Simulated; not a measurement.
# Timings for Ti5: PBE, RPA@PBE and more

Ti5 has 5 atoms, and is taken here with a charge of −1 and with spin multiplicity 2. A run at the RPA@PBE/def2-TZVPD level (240 basis functions) took 33 s, on 4 threads of an Arm Neoverse V2, building on an earlier run. Every run below took under five minutes.

Neighbour distances: Ti–Ti 2.41 to 3.98 Å. Single points, computed with an electronic-structure code. Settings: unrestricted; no search from other starts. Hardware for each run: 4 threads of an Arm Neoverse V2.

| Method | Basis | Energy (hartree) | Correlation energy (hartree) | Wall time | Notes |
| --- | --- | --- | --- | --- | --- |
| PBE-D4 | def2-TZVPD (240 functions) | −4246.11193 | – | 29 s | started from an earlier run |
| revPBE-D4 | def2-TZVPD (240 functions) | −4246.71240 | – | 29 s | started from an earlier run |
| r²SCAN-D4 | def2-TZVPD (240 functions) | −4246.97342 | – | 2.8 min | started from an earlier run |
| HF | 6-31G (135 functions) | −4241.37673 | – | 69 s |  |
| B3LYP-D4 | 6-31G (135 functions) | −4246.76587 | – | 31 s |  |
| PBE0-D4 | def2-TZVPD (240 functions) | −4246.04508 | – | 2.0 min | started from an earlier run |
| MP2 | def2-TZVPD (240 functions) | −4243.28392 | −1.51930 | 2.2 min | 25 frozen orbitals; started from an earlier run |
| RPA@PBE | def2-TZVPD (240 functions) | −4244.33254 | −3.28059 | 33 s | 25 frozen orbitals; started from an earlier run |

With matching settings and hardware, B3LYP-D4/6-31G took about 0.45 times as long as HF/6-31G. A ratio under one can come from fewer iterations or a quieter host. No ratio to HF/6-31G is drawn for PBE0-D4/def2-TZVPD, MP2/def2-TZVPD or RPA@PBE/def2-TZVPD, since the runs differ in settings. The highest filled level lies above zero in at least one run, where the extra charge is then held only by the finite basis. ⟨S²⟩ of the unrestricted determinant reaches 8.25, against 0.75 for a pure spin state.

The RPA@PBE/def2-TZVPD run was launched with `dft run in.yaml --threads 4 --pin off --events-out ev --progress --plain --max-ram 4787MiB`.

Times are wall-clock times, each measured once on a shared host, where other jobs can slow it. The times of the program are those of a development build of December 2026. Results belong to these settings; their convergence is not shown here.
